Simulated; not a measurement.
# What BLYP and CCSD(T) cost for C2H8BFSi

C2H8BFSi (SMILES CC([SiH3])BF) has 13 atoms, and is taken here as neutral and with spin multiplicity 1. A run at the CCSD(T)/def2-TZVPP level (278 basis functions) took 86 s, on 4 threads of an Intel Xeon 6975P-C (Granite Rapids). Every run below took under five minutes.

Neighbour distances include: Si–C 1.90 Å, B–F 1.33 Å, C–C 1.53 Å, B–C 1.55 Å. Single points, computed with an electronic-structure code. Each run used 4 threads of an Intel Xeon 6975P-C (Granite Rapids).

| Method | Basis | Energy (hartree) | Correlation energy (hartree) | HOMO–LUMO gap (eV) | Dipole (D) | Wall time | Notes |
| --- | --- | --- | --- | --- | --- | --- | --- |
| BLYP-D4 | def2-TZVPP (278 functions) | −495.29484 | – | 5.35 | – | 2.2 s |  |
| revPBE-D4 | def2-TZVPP (278 functions) | −495.25086 | – | 5.37 | – | 2.2 s |  |
| B97M-V | def2-TZVPP (278 functions) | −495.25996 | – | 5.97 | – | 6.0 s |  |
| r²SCAN-D4 | def2-TZVPP (278 functions) | −495.21965 | – | 5.93 | 1.45 | 3.4 s | also forces |
| CAM-B3LYP-D4 | def2-TZVPP (278 functions) | −495.28291 | – | 10.08 | – | 4.2 s |  |
| HSE06-D4 | def2-TZVPP (278 functions) | −494.98771 | – | 6.83 | – | 3.9 s |  |
| PBE0-D4 | def2-TZVPP (278 functions) | −495.00628 | – | 7.61 | – | 3.2 s |  |
| B2PLYP | def2-TZVPP (278 functions) | −495.07609 | – | – | – | 6.0 s | 9 frozen orbitals |
| MP2 | def2-QZVPP (538 functions) | −494.50961 | −0.88983 | – | – | 27 s | 9 frozen orbitals |
| RPA@PBE | def2-TZVPP (278 functions) | −494.95036 | −1.40793 | – | – | 4.8 s | 9 frozen orbitals |
| CCSD(T) | def2-TZVPP (278 functions) | −494.51308 | −0.91176 | – | – | 86 s | 9 frozen orbitals |

On like hardware and at like settings, B2PLYP/def2-TZVPP took about 2.8 times as long as BLYP-D4/def2-TZVPP, RPA@PBE/def2-TZVPP about 2.2 times and CCSD(T)/def2-TZVPP about 40 times. No ratio to BLYP-D4/def2-TZVPP is drawn for r²SCAN-D4/def2-TZVPP or MP2/def2-QZVPP, since the runs differ in settings.

Times are wall-clock times, each measured once on a shared host, where other jobs can slow it. The program was a development build of December 2026, and later builds may differ in speed. Unless noted, its times include a search for a lower state from other starts. Results belong to these settings; their convergence is not shown here.
